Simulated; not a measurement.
# Timings for C2H2BO: PBE, CCSD(T) and more

C2H2BO has 6 atoms, and is taken here as neutral and with spin multiplicity 2. A run at the CCSD(T)/def2-TZVPP level (152 basis functions) finished in 92 s, on 2 threads of an Arm Neoverse V1. Every run below took under five minutes.

Neighbour distances include: B–O 1.31 Å, C–C 1.20 Å, B–C 1.52 Å, C–H 1.07 Å. Single points, run with an electronic-structure code. Settings: def2-TZVPP (152 functions); unrestricted. Each run used 2 threads of an Arm Neoverse V1.
- PBE-D4: 3.2 s; energy −177.25218 hartree
- r²SCAN-D4: 5.5 s; energy −177.37125 hartree
- B3LYP-D4: 3.6 s; energy −177.48591 hartree
- PBE0-D4: 3.1 s; energy −177.25636 hartree
- ωB97M-V: 10 s; energy −177.40703 hartree
- CCSD(T) (4 frozen orbitals): 92 s; energy −177.09872 hartree, correlation energy −0.63432 hartree

No ratio to PBE-D4 is drawn for the higher levels, because of different settings or searches for a lower state.

The CCSD(T) run was launched with `dft run in.yaml --threads 2 --pin off --events-out ev --progress --plain --max-ram 4352MiB`.

Each time is the wall time of a single run on a shared host, where other jobs can slow it. The times of the program are those of a development build of December 2026. Unless noted, its times include a search for a lower state from other starts. The results hold for the settings shown, and need not be converged.
